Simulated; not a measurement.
# What PBE and HSE06 cost for VMo23S48

The system is a supercell of composition VMo23S48 with a charge of +1 per cell. A run at the HSE06 level (72 atoms, 1×1×1 shifted k mesh) took 26 s, on one NVIDIA H100 GPU and 4 threads of an AMD EPYC 7R13 (Zen 3), building on an earlier run.

Cell: 72 atoms, edges of 10.816, 10.816 and 12.083 Å, angles of 90°, 90° and 120°, 17.00 Å³ per atom. Single points with forces, run with an electronic-structure code. Settings: no spin polarisation. Each run used one NVIDIA H100 GPU and 4 threads of an AMD EPYC 7R13 (Zen 3).

| Method | Basis | k mesh | Gap (eV) | Largest force (eV/Å) | Wall time | Notes |
| --- | --- | --- | --- | --- | --- | --- |
| PBE | PAW (an earlier set), 420 eV | 2×2×2 shifted | 0.18 | 0.108 | 7.5 s | started from an earlier run; also populations and analysis of states |
| r²SCAN | PAW (an earlier set), 500 eV | 1×1×1 shifted | 0.32 | 0.211 | 5.2 s |  |
| HSE06 | PAW (an earlier set), 420 eV | 1×1×1 shifted | – | 0.570 | 26 s | started from an earlier run; also populations and analysis of states |

No ratio to PBE is drawn for r²SCAN or HSE06, since the runs differ in settings. At one k point in this cell, the results of HSE06 may be off.

Each time is the wall time of a single run on a host shared with other jobs, which makes it rough. Other jobs may have used the GPU too. The program was a development build of December 2026, and later builds may differ in speed. Gaps lie between the cell's highest filled and lowest empty level on the k mesh. Results belong to these settings; their convergence is not shown here.
